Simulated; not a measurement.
# How long does PBE0 take for CH11N3Si2?

CH11N3Si2 (SMILES C[SiH2][Si](N)(N)N) has 17 atoms, and is taken here as neutral and with spin multiplicity 1. A geometry optimisation at the PBE0/6-31G level (84 basis functions) needed 3.4 min, on 1 thread of an Arm Neoverse V2. Every run below took under five minutes.

Neighbour distances at the start include: Si–Si 2.29 Å, Si–N 1.64 to 1.72 Å, Si–C 1.83 Å, Si–H 1.49 to 1.50 Å. Geometry optimisations, computed with an electronic-structure code.

| Method | Basis | Energy (hartree) | Dipole (D) | Wall time | Hardware | Notes |
| --- | --- | --- | --- | --- | --- | --- |
| BLYP-D4 | STO-3G (49 functions) | −778.47914 | 0.62 | 2.3 min | 1 thread, Arm Neoverse V1 | unrestricted |
| BHLYP-D4 | def2-SVP (147 functions) | −787.61583 | 1.60 | 3.3 min | 2 threads, Arm Neoverse V1 |  |
| PBE0 | 6-31G (84 functions) | −787.41294 | 1.22 | 3.4 min | 1 thread, Arm Neoverse V2 |  |

No ratio to BLYP-D4/STO-3G is drawn for BHLYP-D4/def2-SVP or PBE0/6-31G, since the runs differ in hardware and settings.

The PBE0/6-31G run was launched with `dft run input.yaml --threads 1 --pin off --max-ram 2048MiB --backend cpu --events-out ev --progress --plain --runs-dir out`.

Times are wall-clock times, each measured once on a host shared with other jobs, which makes it rough. The times of the program are those of a development build of December 2026. Unless noted, its times include a search for a lower state from other starts. Results belong to these settings; their convergence is not shown here.
